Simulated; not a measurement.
# Ba2Sn at 2 levels of theory: results, times and hardware

The system is a crystal of composition Ba2Sn. A relaxation of cell and atoms at the r²SCAN level (12 atoms, 4×8×4 k mesh) finished in 7.6 min, on 4 threads of an Intel Xeon at 2.5 GHz (Skylake/Cascade Lake).

Starting cell: 12 atoms, space group Pnma, edges of 8.865, 5.690 and 10.684 Å, angles of 90°, 44.91 Å³ per atom. Relaxations of cell and atoms, run with an electronic-structure code. Settings: a 4×8×4 k mesh; no spin polarisation.
- PBE (plane waves to 420 eV with PAW): 17 min on 1 thread of an Intel Xeon at 2.5 GHz (Skylake/Cascade Lake); relaxed volume 44.71 Å³/atom, no gap
- r²SCAN (plane waves to 500 eV with PAW): 7.6 min on 4 threads of an Intel Xeon at 2.5 GHz (Skylake/Cascade Lake); relaxed volume 44.54 Å³/atom, gap 0.25 eV

No ratio is drawn from the two times, since the runs differ in hardware and settings.

The r²SCAN run was launched with `dft run input.yaml --threads 4 --pin off --max-ram 8192MiB --backend cpu --events-out ev --progress --plain --runs-dir out`.

Each time is the wall time of a single run on a shared host, where other jobs can slow it. The times of the program are those of a development build of December 2026. Gaps are read on the k mesh, which can miss the band edges. The results hold for the settings shown, and need not be converged.
